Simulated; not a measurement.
# How long does CCSD(T) take for BSi3H9O3?

BSi3H9O3 (SMILES [SiH3]OB(O[SiH3])O[SiH3]) has 16 atoms, and is taken here as neutral and with spin multiplicity 1. A run at the CCSD(T)/def2-TZVPP level (376 basis functions) finished in 12 s, on one NVIDIA H100 GPU and 2 threads of an AMD EPYC 7R13 (Zen 3).

Neighbour distances: Si–O 1.66 Å, B–O 1.36 Å, Si–H 1.48 Å. Single points, computed with an electronic-structure code. Each run used one NVIDIA H100 GPU and 2 threads of an AMD EPYC 7R13 (Zen 3).

| Method | Basis | Energy (hartree) | Correlation energy (hartree) | HOMO–LUMO gap (eV) | Wall time | Notes |
| --- | --- | --- | --- | --- | --- | --- |
| LDA | def2-TZVPP (376 functions) | −1119.37809 | – | 6.31 | 3.6 s |  |
| BLYP-D4 | def2-TZVPP (376 functions) | −1124.77561 | – | 6.55 | 3.6 s |  |
| B97M-V | def2-TZVPP (376 functions) | −1124.54127 | – | 7.09 | 5.5 s |  |
| r²SCAN-D4 | def2-TZVPP (376 functions) | −1124.61302 | – | 7.30 | 4.7 s | also forces |
| CAM-B3LYP-D4 | def2-TZVPP (376 functions) | −1124.77198 | – | 11.16 | 3.2 s |  |
| HSE06-D4 | def2-TZVPP (376 functions) | −1124.14026 | – | 8.02 | 2.8 s |  |
| PBE0-D4 | def2-TZVPP (376 functions) | −1124.17333 | – | 8.80 | 3.9 s |  |
| PBE-QIDH | def2-TZVPP (376 functions) | −1123.88498 | – | – | 5.5 s | 19 frozen orbitals |
| MP2 | def2-QZVPP (708 functions) | −1123.05452 | −1.25320 | – | 7.0 s | 19 frozen orbitals |
| RPA@PBE | def2-TZVPP (376 functions) | −1123.62218 | −1.96378 | – | 3.6 s | 19 frozen orbitals |
| CCSD(T) | def2-TZVPP (376 functions) | −1123.03041 | −1.26989 | – | 12 s | 19 frozen orbitals |

No ratio to LDA/def2-TZVPP is drawn for the higher levels, because of different settings or a GPU on a shared host.

The CCSD(T)/def2-TZVPP run was launched with `dft run in.yaml --threads 2 --pin off --events-out ev --progress --plain --max-ram 20480MiB --backend cuda --devices 0, --max-vram 18GiB`.

Each time is the wall time of a single run on a shared host, where other jobs can slow it. Other jobs may have used the GPU too. The times of the program are those of a development build of December 2026. Unless noted, its times include a search for a lower state from other starts. The results hold for the settings shown, and need not be converged.
